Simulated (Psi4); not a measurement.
C2HF3Si: results and run times by method

C2HF3Si has 7 atoms, and is taken here as neutral and with spin multiplicity 1. A run at the CCSD(T)/def2-TZVPP level (211 basis functions) needed 6.2 min in Psi4, on 2 threads of an Intel Xeon 6975P-C (Granite Rapids). Every run below took under ten minutes.

Neighbour distances include: Si–F 1.61 Å, Si–C 1.86 Å, F–F 1.38 Å, C–C 1.21 Å. No bond of normal length joins C2HFSi and F2, which come within 2.82 Å. Single points, computed with Psi4 1.11. Settings: density fitting. Hardware for each run: 2 threads of an Intel Xeon 6975P-C (Granite Rapids).

Method     Basis                       Energy (hartree)  Correlation energy (hartree)  HOMO–LUMO gap (eV)  Dipole (D)  Wall time  Notes
PBE-D4     def2-TZVPP (211 functions)  −665.27343        –                             1.15                1.85        11 s
r²SCAN-D4  def2-TZVPP (211 functions)  −665.58838        –                             1.59                1.89        23 s
B3LYP-D4   def2-TZVPP (211 functions)  −665.81817        –                             3.25                1.82        14 s
ωB97M-V    def2-TZVPP (211 functions)  −665.67759        –                             8.56                1.69        23 s
MP2        def2-QZVPP (385 functions)  −664.78473        −1.25850                      –                   –           8.4 s      10 frozen orbitals; density fitting for correlation
CCSD(T)    def2-TZVPP (211 functions)  −664.72955        −1.22794                      –                   –           6.2 min    10 frozen orbitals; density fitting for correlation

No ratio to PBE-D4/def2-TZVPP is drawn for the higher levels, since the runs differ in settings.

The CCSD(T)/def2-TZVPP run was launched with:
    python calc.py

Times are wall-clock times, each measured once on a host shared with other jobs, which makes it rough. Results belong to these settings; their convergence is not shown here.
